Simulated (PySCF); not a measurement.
# C7H11O2Y: results and run times by method

C7H11O2Y has 21 atoms, and is taken here as neutral and with spin multiplicity 1. A run at the B3LYP level (212 basis functions) took 19 s in PySCF, on 4 threads of an Arm Neoverse V1, building on an earlier run.

Neighbour distances include: Y–O 2.03 Å, Y–C 2.65 to 2.66 Å, C–O 1.38 Å, C–C 1.41 to 1.42 Å. Single points with forces, run with PySCF 2.14.0. Settings: Y def2-SVP with ECP28, C def2-SVP, H def2-SVP, O def2-SVP (212 functions); density fitting; started from an earlier run. Hardware for each run: 4 threads of an Arm Neoverse V1.

| Method | Energy (hartree) | HOMO–LUMO gap (eV) | Dipole (D) | Wall time |
| --- | --- | --- | --- | --- |
| HF | −458.91443 | 10.02 | 0.20 | 8.8 s |
| B3LYP | −461.97764 | 4.78 | 0.16 | 19 s |

No cost ratio is given, because of a start from an earlier run.

The B3LYP run was launched with `OMP_NUM_THREADS=4 python run.py`.

Times are wall-clock times, each measured once on a host shared with other jobs, which makes it rough. Results belong to these settings; their convergence is not shown here.
